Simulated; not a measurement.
# What r²SCAN and CCSD(T) cost for GePSeF

GePSeF (SMILES F[P]1#[Ge][Se]1) has 4 atoms, and is taken here as neutral and with spin multiplicity 1. A run at the CCSD(T)/def2-TZVP level (164 basis functions) finished in 82 s, on 2 threads of an Arm Neoverse V1. Every run below took under five minutes.

Neighbour distances: Ge–Se 2.33 Å, P–Se 2.28 Å, Ge–P 2.40 Å, P–F 1.64 Å. Single points, run with an electronic-structure code. Hardware for each run: 2 threads of an Arm Neoverse V1.
- PBE0 (def2-TZVPD, 194 functions; also forces): 8.4 s; energy −4919.11776 hartree, HOMO–LUMO gap 3.75 eV, dipole 1.92 D
- CCSD(T) (def2-TZVP, 164 functions; 24 frozen orbitals): 82 s; energy −4916.43264 hartree, correlation energy −0.93122 hartree

No ratio is drawn from the two times, since the runs differ in settings.

Another geometry was used too. Neighbour distances: Ge–Se 2.32 Å, P–Se 2.28 Å, Ge–P 2.38 Å, P–F 1.67 Å. Single point, run with an electronic-structure code. Settings: def2-SVP (96 functions); no search from other starts. r²SCAN-D4 took 1.7 s on 2 threads of an Arm Neoverse V1. Result: energy −4918.99946 hartree.

The CCSD(T)/def2-TZVP run was launched with `dft run input.yaml --threads 2 --pin off --max-ram 4350MiB --events-out events.jsonl --progress --plain --runs-dir runs`.

Each time is the wall time of a single run on a host shared with other jobs, which makes it rough. The times of the program are those of a development build of December 2026. Unless noted, its times include a search for a lower state from other starts. Results belong to these settings; their convergence is not shown here.
